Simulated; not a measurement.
How long does B2PLYP take for BeGeH2?

BeGeH2 has 4 atoms, and is taken here as neutral and with spin multiplicity 1. A run at the B2PLYP/def2-QZVPP level (185 basis functions) took 48 s, on 1 thread of an Arm Neoverse V1.

Neighbour distances: Be–Ge 2.16 Å, Ge–H 1.54 Å. Single points, run with an electronic-structure code. Settings: def2-QZVPP (185 functions); unrestricted. Each one ran with 1 thread of an Arm Neoverse V1.

Method   Energy (hartree)  Wall time  Notes
BLYP     −2092.94099       35 s
PBE      −2092.54014       33 s
B97M-V   −2092.51432       1.8 min
r²SCAN   −2092.87290       63 s
HF       −2091.13360       20 s
B3LYP    −2092.94781       30 s
PBE0     −2092.60016       39 s
ωB97M-V  −2092.74843       2.2 min
B2PLYP   −2092.45243       48 s       15 frozen orbitals

No ratio to PBE is drawn for the higher levels, because of searches for a lower state. ⟨S²⟩ of the unrestricted determinant reaches 1.02, against 0.00 for a pure spin state.

The B2PLYP run was launched with:
    dft run in.yaml --threads 1 --pin off --events-out ev --progress --plain --max-ram 2393MiB

Each time is the wall time of a single run on a host shared with other jobs, which makes it rough. The program was a development build of December 2026, and later builds may differ in speed. Unless noted, its times include a search for a lower state from other starts. Results belong to these settings; their convergence is not shown here.
